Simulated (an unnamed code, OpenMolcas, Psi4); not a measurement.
GaSiH4F: results and run times by method

GaSiH4F has 7 atoms, and is taken here with a charge of +1 and with spin multiplicity 2. A run at the CCSD(T)/def2-SVP level (84 basis functions) needed 64 s in the unnamed code, on 1 thread of an Arm Neoverse V1.

Neighbour distances: Ga–Si 2.41 Å, Ga–F 1.77 Å, Ga–H 1.56 Å, Si–H 1.49 Å. Single points, run with the unnamed code. Settings: def2-SVP (84 functions); unrestricted. Each one ran with 1 thread of an Arm Neoverse V1.

Method    Energy (hartree)  Correlation energy (hartree)  Wall time  Notes
PBE       −2315.29449       –                             13 s
SVWN5     −2310.98774       –                             6.9 s
r²SCAN    −2315.75714       –                             28 s
HF        −2313.19914       –                             5.4 s
B3LYP     −2315.90524       –                             15 s
HSE06     −2315.34457       –                             16 s
ωB97M-V   −2315.65901       –                             2.2 min
PBE-QIDH  −2314.87440       –                             22 s       15 frozen orbitals
MP2       −2313.68637       −0.48723                      6.3 s      15 frozen orbitals
RPA@PBE   −2313.94312       −0.80927                      19 s       15 frozen orbitals
CCSD(T)   −2313.72388       −0.52474                      64 s       15 frozen orbitals

No ratio to PBE is drawn for the higher levels, because of different settings or searches for a lower state. MP2 gives 93 % of the correlation energy of CCSD(T).

The geometry is the same as above. Single points, run with Psi4 1.11. Settings: def2-SVP (84 functions); unrestricted. Each run used 1 thread of an Intel Xeon 6975P-C (Granite Rapids).

Method      Energy (hartree)  Correlation energy (hartree)  Notes
PBE         −2315.29449       –
r²SCAN      −2315.75705       –
HF          −2313.19915       –
B3LYP       −2315.90524       –
DSD-PBEP86  −2314.55030       –                             15 frozen orbitals; density fitting for correlation
MP2         −2313.68637       −0.48723                      15 frozen orbitals
MP3         −2313.68633       −0.48719                      15 frozen orbitals
CCSD        −2313.70988       −0.51074                      15 frozen orbitals

MP2 gives 95 % of the correlation energy of CCSD.

The geometry is the same as above. Single points, computed with OpenMolcas 26.06. Settings: def2-SVP (84 functions). Hardware for each run: 1 thread of an Intel Xeon 6975P-C (Granite Rapids).

Method   Energy (hartree)  Notes
PBE      −2315.29449       unrestricted
r²SCAN   −2315.75708       unrestricted
HF       −2313.19915       unrestricted
PBE0     −2315.35545       unrestricted
CCSD(T)  −2313.72388       15 frozen orbitals; restricted open-shell

The CCSD(T) (unnamed code) run was launched with:
    dft run job.yaml --threads 1 --pin off --max-ram 3480MiB --events-out events.jsonl --progress --plain --runs-dir runs

Times are wall-clock times, each measured once on a host shared with other jobs, which makes it rough. The unnamed code was a development build of December 2026, and later builds may differ in speed. Unless noted, its times include a search for a lower state from other starts. Results belong to these settings; their convergence is not shown here.
